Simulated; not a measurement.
# What HF and r²SCAN cost for C3H7BZn

C3H7BZn has 12 atoms, and is taken here as neutral and with spin multiplicity 1. A run at the r²SCAN-D4/def2-SVP level (122 basis functions) finished in 2.4 s, on 2 threads of an Arm Neoverse V2. Every run below took under ten seconds.

Neighbour distances: C–C 1.54 Å, B–C 1.56 Å, C–H 1.09 to 1.13 Å, B–H 1.17 Å. No bond of normal length joins C3H7B and Zn, which come within 2.06 Å. Single points, run with an electronic-structure code. Each run used 2 threads of an Arm Neoverse V2.
- r²SCAN-D4 (def2-SVP, 122 functions; no search from other starts): 2.4 s; energy −1922.23412 hartree
- HF (STO-3G, 45 functions): 1.1 s; energy −1897.76921 hartree

No cost ratio is given, since the runs differ in settings.

The r²SCAN-D4/def2-SVP run was launched with `dft run input.yaml --threads 2 --pin off --max-ram 4350MiB --events-out events.jsonl --progress --plain --runs-dir runs`.

Each time is the wall time of a single run on a shared host, where other jobs can slow it. The times of the program are those of a development build of December 2026. Unless noted, its times include a search for a lower state from other starts. The results hold for the settings shown, and need not be converged.
